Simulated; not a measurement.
# How long does CCSD(T) take for AlSiH3OF?

AlSiH3OF has 7 atoms, and is taken here with a charge of −1 and with spin multiplicity 1. A run at the CCSD(T)/def2-TZVPPD level (227 basis functions) took 2.3 min, on 2 threads of an Arm Neoverse V1. Every run below took under five minutes.

Neighbour distances include: Al–Si 2.52 Å, Al–F 1.68 Å, Si–O 1.70 Å, Al–O 1.73 Å. Single points, run with an electronic-structure code. Settings: def2-TZVPPD (227 functions). Hardware for each run: 2 threads of an Arm Neoverse V1.

| Method | Energy (hartree) | Correlation energy (hartree) | HOMO–LUMO gap (eV) | Wall time | Notes |
| --- | --- | --- | --- | --- | --- |
| PBE-D4 | −708.61896 | – | – | 4.0 s |  |
| r²SCAN-D4 | −708.94945 | – | – | 7.0 s |  |
| B3LYP-D4 | −709.13746 | – | – | 6.5 s |  |
| PBE0-D4 | −708.66560 | – | 4.63 | 6.5 s |  |
| ωB97M-V | −708.99540 | – | – | 17 s |  |
| CCSD(T) | −707.92436 | −0.76407 | – | 2.3 min | 12 frozen orbitals |

With matching settings and hardware, r²SCAN-D4 took about 1.8 times as long as PBE-D4, ωB97M-V about 4.2 times and CCSD(T) about 34 times.

The CCSD(T) run was launched with `dft run in.yaml --threads 2 --pin off --events-out ev --progress --plain --max-ram 4352MiB`.

Times are wall-clock times, each measured once on a shared host, where other jobs can slow it. The program was a development build of December 2026, and later builds may differ in speed. Unless noted, its times include a search for a lower state from other starts. The results hold for the settings shown, and need not be converged.
